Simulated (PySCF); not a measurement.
# C2H7F2GeNO at 2 levels of theory: results, times and hardware

C2H7F2GeNO (SMILES C[O][Ge]([NH2])([F])[CH2]F) has 14 atoms, and is taken here as neutral and with spin multiplicity 1. A TDDFT calculation at the PBE0/def2-SVPD level (223 basis functions) finished in 48 s in PySCF, on 1 thread of an Arm Neoverse V1. Every run below took under a minute.

Neighbour distances include: Ge–F 1.77 Å, Ge–O 1.74 Å, Ge–N 1.82 Å, Ge–C 2.01 Å. TDDFT calculations with polarisability, run with PySCF 2.14.0 (with in-house routines). Settings: def2-SVPD (223 functions); density fitting. Hardware for each run: 1 thread of an Arm Neoverse V1.
- PW91 (6 singlets; continuum solvent, water): 27 s; lowest singlet excitation 5.71 eV, HOMO–LUMO gap 5.48 eV
- PBE0 (6 singlets and 2 triplets): 48 s; lowest singlet excitation 6.56 eV, HOMO–LUMO gap 7.83 eV

No cost ratio is given, since the runs differ in settings.

Times are wall-clock times, each measured once on a host shared with other jobs, which makes it rough. The results hold for the settings shown, and need not be converged.
